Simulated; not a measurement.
The cost of calculations on AlH3BrCl

AlH3BrCl has 6 atoms, and is taken here as neutral and with spin multiplicity 1. A geometry optimisation at the PBE0-D4/def2-SVP level (83 basis functions) took 15 s, on 2 threads of an Intel Xeon Platinum 8581C (Emerald Rapids). Every run below took under a minute.

Neighbour distances at the start: Al–Br 2.38 Å, Cl–H 1.31 Å, Al–H 1.58 Å. No bond of normal length joins AlH2Br and HCl, which come within 2.81 Å. Geometry optimisation, computed with an electronic-structure code. Settings: def2-SVP (83 functions); unrestricted. PBE0-D4 took 15 s on 2 threads of an Intel Xeon Platinum 8581C (Emerald Rapids). Result: energy −3277.55024 hartree, dipole 2.08 D.

Neighbour distances at the start: Al–Br 2.38 Å, Cl–H 1.34 Å, Al–H 1.59 Å. No bond of normal length joins AlH2Br and HCl, which come within 2.75 Å. Geometry optimisation, computed with an electronic-structure code. Settings: def2-SVP (83 functions). PBE took 19 s on 1 thread of an Arm Neoverse V2. Result: energy −3277.38842 hartree, dipole 1.36 D.

The PBE0-D4 run was launched with:
    dft run input.yaml --threads 2 --pin off --max-ram 3072MiB --backend cpu --events-out ev --progress --plain --runs-dir out

Times are wall-clock times, each measured once on a host shared with other jobs, which makes it rough. The times of the program are those of a development build of December 2026. Unless noted, its times include a search for a lower state from other starts. The results hold for the settings shown, and need not be converged.
